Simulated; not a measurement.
KZnF3 at 3 levels of theory: results, times and hardware

The system is a crystal of composition KZnF3. A run at the r²SCAN level (10 atoms, 6×6×6 k mesh) took 50 s, on 1 thread of an Intel Xeon Platinum 8259CL (Cascade Lake).

Cell: 10 atoms, space group R-3, edges of 6.611 Å, angles of 50.7°, 15.95 Å³ per atom. Single points with forces and stress, computed with an electronic-structure code. Settings: a 6×6×6 k mesh; no spin polarisation. Each one ran with 1 thread of an Intel Xeon Platinum 8259CL (Cascade Lake).

Method  Basis        Gap (eV)  Pressure (GPa)  Largest force (eV/Å)  Wall time  Notes
PBE     PAW, 420 eV  4.49      0.0             0.005                 3.8 min    also bands on a path, DOS, Bader charges, populations and fields on a grid
r²SCAN  PAW, 500 eV  5.15      −3.5            0.260                 50 s

No cost ratio is given, since the runs differ in settings.

Starting cell: 10 atoms, space group R-3, edges of 6.480 Å, angles of 50.8°, 15.07 Å³ per atom. Relaxation of cell and atoms, computed with an electronic-structure code. Settings: plane waves to 500 eV with PAW; a 6×6×6 k mesh; no spin polarisation. r²SCAN+rVV10 took 68 s on 4 threads of an Arm Neoverse V1. Result: relaxed volume 14.79 Å³/atom, gap 5.18 eV.

The r²SCAN run was launched with:
    dft run input.yaml --threads 1 --pin off --max-ram 2560MiB --backend cpu --events-out ev --progress --plain --runs-dir out

Each time is the wall time of a single run on a host shared with other jobs, which makes it rough. The program was a development build of December 2026, and later builds may differ in speed. Gaps are read on the k mesh, which can miss the band edges. Results belong to these settings; their convergence is not shown here.
